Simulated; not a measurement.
# CH2ClNO: results and run times by method

CH2ClNO has 6 atoms, and is taken here with a charge of +1 and with spin multiplicity 2. A run at the CCSD(T)/def2-TZVPP level (163 basis functions) needed 2.6 min, on 2 threads of an Arm Neoverse V1.

Neighbour distances include: C–Cl 1.74 Å, C–O 1.33 Å, C–N 1.25 Å, O–H 0.97 Å. Single points, computed with an electronic-structure code. Settings: unrestricted. Each run used 2 threads of an Arm Neoverse V1.

| Method | Basis | Energy (hartree) | Correlation energy (hartree) | Wall time | Notes |
| --- | --- | --- | --- | --- | --- |
| PBE-D4 | def2-TZVPP (163 functions) | −628.81067 | – | 12 s |  |
| r²SCAN-D4 | def2-TZVPP (163 functions) | −629.05970 | – | 45 s |  |
| B3LYP-D4 | def2-TZVPP (163 functions) | −629.18973 | – | 15 s |  |
| PBE0-D4 | def2-TZVPP (163 functions) | −628.83533 | – | 13 s |  |
| ωB97M-V | def2-TZVPP (163 functions) | −629.09224 | – | 35 s |  |
| B2PLYP | def2-TZVPP (163 functions) | −628.91421 | – | 22 s | 8 frozen orbitals |
| MP2 | def2-QZVPP (301 functions) | −628.36984 | −0.79307 | 86 s | 8 frozen orbitals |
| CCSD(T) | def2-TZVPP (163 functions) | −628.35733 | −0.80080 | 2.6 min | 8 frozen orbitals |

No ratio to PBE-D4/def2-TZVPP is drawn for the higher levels, because of different settings or searches for a lower state.

The CCSD(T)/def2-TZVPP run was launched with `dft run in.yaml --threads 2 --pin off --events-out ev --progress --plain --max-ram 4352MiB`.

Each time is the wall time of a single run on a host shared with other jobs, which makes it rough. The program was a development build of December 2026, and later builds may differ in speed. Unless noted, its times include a search for a lower state from other starts. The results hold for the settings shown, and need not be converged.
